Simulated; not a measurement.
# C4H5BrF2O: results and run times by method

C4H5BrF2O (SMILES FC1CC(F)(Br)CO1) has 13 atoms, and is taken here as neutral and with spin multiplicity 1. A run at the CCSD(T)/def2-SVP level (155 basis functions) finished in 68 s, on 4 threads of an Arm Neoverse V1.

Neighbour distances include: C–Br 1.94 Å, C–F 1.36 to 1.37 Å, C–O 1.38 to 1.41 Å, C–C 1.52 to 1.54 Å. Single points, run with an electronic-structure code. Hardware for each run: 4 threads of an Arm Neoverse V1.

| Method | Basis | Energy (hartree) | Correlation energy (hartree) | Wall time | Notes |
| --- | --- | --- | --- | --- | --- |
| MP2 | def2-TZVPP (335 functions) | −3002.36880 | −1.66202 | 11 s | 16 frozen orbitals |
| CCSD(T) | def2-SVP (155 functions) | −3001.27133 | −1.39590 | 68 s | 16 frozen orbitals |

No cost ratio is given, since the runs differ in settings.

Another geometry was used too. Neighbour distances include: C–Br 1.96 Å, C–F 1.36 to 1.38 Å, C–O 1.37 to 1.41 Å, C–C 1.53 to 1.54 Å. Single point, run with an electronic-structure code. Settings: def2-SVP (155 functions); no search from other starts. r²SCAN-D4 took 2.1 s on 4 threads of an Arm Neoverse V1. Result: energy −3003.63641 hartree.

The CCSD(T)/def2-SVP run was launched with `dft run input.yaml --threads 4 --pin off --max-ram 7830MiB --events-out events.jsonl --progress --plain --runs-dir runs`.

Each time is the wall time of a single run on a shared host, where other jobs can slow it. The program was a development build of December 2026, and later builds may differ in speed. Unless noted, its times include a search for a lower state from other starts. The results hold for the settings shown, and need not be converged.
